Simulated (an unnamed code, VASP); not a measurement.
Timings for NH4F: r²SCAN

The system is a crystal of composition NH4F. A relaxation of cell and atoms at the r²SCAN level (6 atoms, 6×6×6 k mesh) finished in 98 s in the unnamed code, on 1 thread of an Arm Neoverse V1.

Starting cell: 6 atoms, space group F-43m, edges of 4.347 Å, angles of 60°, 9.68 Å³ per atom. Relaxation of cell and atoms, run with the unnamed code. Further output: populations. Settings: plane waves to 500 eV with PAW; a 6×6×6 k mesh; spin-polarised. r²SCAN took 98 s on 1 thread of an Arm Neoverse V1. Result: relaxed volume 6.03 Å³/atom, no gap, net moment 2.00 μB.

Another cell: 6 atoms, space group F-43m, edges of 3.549 Å, angles of 60°, 5.27 Å³ per atom. Single point with forces and stress, run with VASP 6.6.1. Settings: plane waves to 520 eV with PAW (F, H, N); a 6×6×6 k mesh; no spin polarisation; PBEsol. Result: no gap, pressure −0.4 GPa.

The r²SCAN run was launched with:
    dft run input.yaml --threads 1 --pin off --max-ram 2560MiB --backend cpu --events-out ev --progress --plain --runs-dir out

Each time is the wall time of a single run on a host shared with other jobs, which makes it rough. The times of the unnamed code are those of a development build of December 2026. Some runs may not have reached the lowest state. Results belong to these settings; their convergence is not shown here.
